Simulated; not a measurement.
# How long does CCSD(T) take for CB4?

CB4 has 5 atoms, and is taken here with a charge of +1 and with spin multiplicity 2. A run at the CCSD(T)/def2-TZVPP level (155 basis functions) finished in 29 s, on 4 threads of an Arm Neoverse V2, building on an earlier run.

Neighbour distances: B–C 1.47 to 1.74 Å, B–B 1.59 to 1.60 Å. Single points, run with an electronic-structure code. Settings: unrestricted; no search from other starts. Each run used 4 threads of an Arm Neoverse V2.

| Method | Basis | Energy (hartree) | Correlation energy (hartree) | Wall time | Notes |
| --- | --- | --- | --- | --- | --- |
| BLYP-D4 | def2-TZVP (155 functions) | −136.91810 | – | 1.8 s | started from an earlier run |
| PBE-D4 | def2-TZVP (155 functions) | −136.75437 | – | 2.0 s | started from an earlier run; also forces |
| r²SCAN-D4 | def2-TZVP (155 functions) | −136.87184 | – | 3.3 s | started from an earlier run |
| HF | 6-31G (45 functions) | −135.98268 | – | 0.20 s |  |
| HSE06-D4 | def2-TZVP (155 functions) | −136.75625 | – | 2.0 s | started from an earlier run |
| PBE0-D4 | def2-TZVP (155 functions) | −136.76478 | – | 1.9 s | started from an earlier run |
| ωB97M-V | def2-TZVP (155 functions) | −136.89579 | – | 5.5 s | started from an earlier run |
| PBE-QIDH | def2-TZVP (155 functions) | −136.71657 | – | 2.7 s | 5 frozen orbitals; started from an earlier run |
| MP2 | def2-TZVP (155 functions) | −136.50908 | −0.42056 | 1.1 s | 5 frozen orbitals; started from an earlier run |
| RPA@PBE | def2-TZVP (155 functions) | −136.81178 | −0.77946 | 2.3 s | 5 frozen orbitals; started from an earlier run |
| CCSD(T) | def2-TZVPP (155 functions) | −136.58149 | −0.49296 | 29 s | 5 frozen orbitals; started from an earlier run |

No ratio to PBE-D4/def2-TZVP is drawn for the higher levels, since the runs differ in settings. ⟨S²⟩ of the unrestricted determinant reaches 1.40, against 0.75 for a pure spin state. The T1 diagnostic reaches 0.061, so coupled cluster is less dependable here than usual.

The CCSD(T)/def2-TZVPP run was launched with `dft run in.yaml --threads 4 --pin off --events-out ev --progress --plain --max-ram 3916MiB`.

Each time is the wall time of a single run on a shared host, where other jobs can slow it. The times of the program are those of a development build of December 2026. Results belong to these settings; their convergence is not shown here.
